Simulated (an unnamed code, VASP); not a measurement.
# The cost of calculations on Cs3ScCl6

The system is a crystal of composition Cs3ScCl6. A relaxation of cell and atoms at the r²SCAN+rVV10 level (10 atoms, 4×4×4 k mesh) needed 3.9 min in the unnamed code, on 4 threads of an Intel Xeon at 2.5 GHz (Skylake/Cascade Lake).

Starting cell: 10 atoms, space group R-3, edges of 7.729 Å, angles of 63.9°, 35.44 Å³ per atom. Relaxation of cell and atoms, run with the unnamed code. Settings: plane waves to 500 eV with PAW; a 4×4×4 k mesh; no spin polarisation. r²SCAN+rVV10 took 3.9 min on 4 threads of an Intel Xeon at 2.5 GHz (Skylake/Cascade Lake). Result: relaxed volume 35.15 Å³/atom, gap 4.61 eV.

The cell is the same as at the start above. Single point with forces and stress, run with VASP 6.6.1. Settings: plane waves to 500 eV with PAW (Cl, Cs_sv, Sc_sv); a 4×4×4 k mesh; no spin polarisation; PBEsol. Result: gap 4.14 eV, pressure 0.0 GPa, largest force 0.016 eV/Å.

The r²SCAN+rVV10 run was launched with `dft run input.yaml --threads 4 --pin off --max-ram 4608MiB --backend cpu --events-out ev --progress --plain --runs-dir out`.

Each time is the wall time of a single run on a shared host, where other jobs can slow it. The times of the unnamed code are those of a development build of December 2026. Gaps are read on the k mesh, which can miss the band edges. Results belong to these settings; their convergence is not shown here.
